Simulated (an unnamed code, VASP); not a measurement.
# KZnCl3 at 2 levels of theory: results, times and hardware

The system is a crystal of composition KZnCl3. A relaxation of cell and atoms at the r²SCAN+rVV10 level (10 atoms, 6×6×4 k mesh) took 1.9 min in the unnamed code, on 4 threads of an Arm Neoverse V2.

Starting cell: 10 atoms, space group Cmcm, edges of 6.719, 6.719 and 9.400 Å, angles of 90°, 90° and 148.2°, 22.36 Å³ per atom. Relaxation of cell and atoms, computed with the unnamed code. Further output: fields on a grid. Settings: plane waves to 500 eV with PAW; a 6×6×4 k mesh; no spin polarisation. r²SCAN+rVV10 took 1.9 min on 4 threads of an Arm Neoverse V2. Result: relaxed volume 22.33 Å³/atom, gap 4.07 eV.

The cell is the same as at the start above. Single point with forces, stress and fields on a grid, run with VASP 6.6.1. Settings: plane waves to 500 eV with PAW (Cl, K_sv, Zn); a 6×6×2 k mesh; no spin polarisation; PBEsol with 1 MPI rank on an AMD EPYC (Zen 5). Result: gap 3.34 eV, pressure 0.1 GPa, largest force 0.008 eV/Å.

The r²SCAN+rVV10 run was launched with `dft run input.yaml --threads 4 --pin off --max-ram 4608MiB --backend cpu --events-out ev --progress --plain --runs-dir out`.

Each time is the wall time of a single run on a host shared with other jobs, which makes it rough. The times of the unnamed code are those of a development build of December 2026. Gaps are read on the k mesh, which can miss the band edges. The results hold for the settings shown, and need not be converged.
